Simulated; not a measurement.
CCaFP: results and run times by method

CCaFP (SMILES F[C]1=[P][Ca]1) has 4 atoms, and is taken here as neutral and with spin multiplicity 1. A run at the r²SCAN-D4/def2-SVP level (70 basis functions) needed 2.9 s, on 1 thread of an Arm Neoverse V1. Every run below took under ten seconds.

Neighbour distances: Ca–P 2.54 Å, Ca–C 2.94 Å, C–P 1.68 Å, C–F 1.37 Å. Single points, run with an electronic-structure code. Each run used 1 thread of an Arm Neoverse V1.

Method     Basis                    Energy (hartree)  Wall time  Notes
r²SCAN-D4  def2-SVP (70 functions)  −1156.34654       2.9 s      no search from other starts
HF         STO-3G (32 functions)    −1142.15607       0.22 s

No cost ratio is given, since the runs differ in settings.

The r²SCAN-D4/def2-SVP run was launched with:
    dft run input.yaml --threads 1 --pin off --max-ram 2610MiB --events-out events.jsonl --progress --plain --runs-dir runs

Each time is the wall time of a single run on a host shared with other jobs, which makes it rough. The times of the program are those of a development build of December 2026. Unless noted, its times include a search for a lower state from other starts. The results hold for the settings shown, and need not be converged.
